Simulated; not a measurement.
# Timings for AlPH2: PBE, CCSDT(Q) and more

AlPH2 has 4 atoms, and is taken here with a charge of +1 and with spin multiplicity 2. A run at the CCSDT(Q)/cc-pVTZ level (96 basis functions) took 48 s, on one NVIDIA H100 GPU and 2 threads of an AMD EPYC 7R13 (Zen 3).

Neighbour distances: Al–P 2.33 Å, Al–H 1.59 Å. Single points, computed with an electronic-structure code.

| Method | Basis | Energy (hartree) | Correlation energy (hartree) | Wall time | Hardware | Notes |
| --- | --- | --- | --- | --- | --- | --- |
| PBE | cc-pVTZ (96 functions) | −584.28837 | – | 23 s | 1 × NVIDIA H100 + 2 threads, AMD EPYC 7R13 (Zen 3) | unrestricted |
| r²SCAN | cc-pVTZ (96 functions) | −584.53137 | – | 24 s | 1 × NVIDIA H100 + 2 threads, AMD EPYC 7R13 (Zen 3) | unrestricted; also forces |
| HF | cc-pVTZ (96 functions) | −583.49166 | – | 7.5 s | 1 thread, AMD EPYC 7R13 (Zen 3) | unrestricted |
| B3LYP | cc-pVTZ (96 functions) | −584.63195 | – | 25 s | 1 × NVIDIA H100 + 2 threads, AMD EPYC 7R13 (Zen 3) | unrestricted |
| HSE06 | 6-31G (30 functions) | −584.24029 | – | 6.5 s | 1 thread, AMD EPYC 7R13 (Zen 3) | unrestricted |
| r²SCANh | cc-pVTZ (96 functions) | −584.52750 | – | 38 s | 1 × NVIDIA H100 + 2 threads, AMD EPYC 7R13 (Zen 3) | unrestricted |
| B2PLYP | cc-pVTZ (96 functions) | −584.34414 | – | 28 s | 1 × NVIDIA H100 + 2 threads, AMD EPYC 7R13 (Zen 3) | 10 frozen orbitals; unrestricted |
| RPA@PBE | cc-pVTZ (96 functions) | −583.82264 | −0.37991 | 51 s | 1 × NVIDIA H100 + 2 threads, AMD EPYC 7R13 (Zen 3) | 10 frozen orbitals; unrestricted |
| CCSD(T) | def2-TZVPP (112 functions) | −583.67815 | −0.19518 | 42 s | 1 × NVIDIA H100 + 2 threads, AMD EPYC 7R13 (Zen 3) | 10 frozen orbitals; unrestricted |
| CCSD(T) | def2-QZVPP (200 functions) | −583.70543 | −0.20543 | 4.2 min | 4 threads, Arm Neoverse V2 | 10 frozen orbitals; unrestricted |
| CCSDT(Q) | cc-pVTZ (96 functions) | −583.68970 | −0.21686 | 48 s | 1 × NVIDIA H100 + 2 threads, AMD EPYC 7R13 (Zen 3) | 10 frozen orbitals; restricted open-shell |
| CCSDTQ | cc-pVDZ (46 functions) | −583.63130 | −0.17978 | 68 s | 1 × NVIDIA H100 + 2 threads, AMD EPYC 7R13 (Zen 3) | 10 frozen orbitals; restricted open-shell |
| full CI | 6-31G (30 functions) | −583.46842 | – | 8.0 s | 1 × NVIDIA H100 + 2 threads, AMD EPYC 7R13 (Zen 3) | 10 frozen orbitals; restricted open-shell |

No ratio to PBE/cc-pVTZ is drawn for the higher levels, because of different hardware or settings or searches for a lower state. ⟨S²⟩ of the unrestricted determinant reaches 1.52, against 0.75 for a pure spin state. The T1 diagnostic reaches 0.067, so coupled cluster is less dependable here than usual. A busy host probably lengthened the run of RPA@PBE/cc-pVTZ.

The CCSDT(Q)/cc-pVTZ run was launched with `dft run in.yaml --threads 2 --pin off --events-out ev --progress --plain --max-ram 24576MiB --backend cuda --devices 0, --max-vram 18GiB`.

Times are wall-clock times, each measured once on a host shared with other jobs, which makes it rough. Other jobs may have used the GPU too. The times of the program are those of a development build of December 2026. Unless noted, its times include a search for a lower state from other starts. The results hold for the settings shown, and need not be converged.
